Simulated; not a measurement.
# Timings for C3H11BS: HF and r²SCAN

C3H11BS (SMILES CCC[BH2-][SH2+]) has 16 atoms, and is taken here as neutral and with spin multiplicity 1. A run at the r²SCAN-D4/def2-SVP level (129 basis functions) needed 2.7 s, on 2 threads of an Intel Xeon Platinum 8259CL (Cascade Lake).

Neighbour distances include: B–S 2.06 Å, C–C 1.53 Å, B–C 1.62 Å, S–H 1.34 Å. Single points, run with an electronic-structure code. Each run used 2 threads of an Intel Xeon Platinum 8259CL (Cascade Lake).
- r²SCAN-D4 (def2-SVP, 129 functions; no search from other starts): 2.7 s; energy −543.60614 hartree, HOMO–LUMO gap 6.04 eV
- HF (STO-3G, 40 functions): 0.28 s; energy −536.16739 hartree

No ratio is drawn from the two times, since the runs differ in settings.

The r²SCAN-D4/def2-SVP run was launched with `dft run input.yaml --threads 2 --pin off --max-ram 6090MiB --events-out events.jsonl --progress --plain --runs-dir runs`.

Each time is the wall time of a single run on a host shared with other jobs, which makes it rough. The program was a development build of December 2026, and later builds may differ in speed. Unless noted, its times include a search for a lower state from other starts. Results belong to these settings; their convergence is not shown here.
